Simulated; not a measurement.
# H2SeS2 at 6 levels of theory: results, times and hardware

H2SeS2 has 5 atoms, and is taken here as neutral and with spin multiplicity 1. A run at the CCSD(T)/def2-TZVPP level (160 basis functions) finished in 39 s, on 2 threads of an Arm Neoverse V1. Every run below took under a minute.

Neighbour distances: Se–S 2.07 to 2.28 Å, Se–H 1.49 Å, S–H 1.34 Å. Single points, run with an electronic-structure code. Settings: def2-TZVPP (160 functions). Each run used 2 threads of an Arm Neoverse V1.

| Method | Energy (hartree) | Correlation energy (hartree) | HOMO–LUMO gap (eV) | Wall time | Notes |
| --- | --- | --- | --- | --- | --- |
| PBE-D4 | −3198.45346 | – | – | 1.8 s |  |
| r²SCAN-D4 | −3199.07929 | – | – | 4.5 s |  |
| B3LYP-D4 | −3199.22103 | – | – | 2.7 s |  |
| PBE0-D4 | −3198.58500 | – | 4.28 | 2.8 s |  |
| ωB97M-V | −3198.95434 | – | – | 10 s |  |
| CCSD(T) | −3196.75585 | −0.70063 | – | 39 s | 19 frozen orbitals |

At the same numerical settings on the same kind of machine, r²SCAN-D4 took about 2.6 times as long as PBE-D4, ωB97M-V about 5.7 times and CCSD(T) about 22 times.

The CCSD(T) run was launched with `dft run in.yaml --threads 2 --pin off --events-out ev --progress --plain --max-ram 4352MiB`.

Times are wall-clock times, each measured once on a host shared with other jobs, which makes it rough. The times of the program are those of a development build of December 2026. Unless noted, its times include a search for a lower state from other starts. The results hold for the settings shown, and need not be converged.
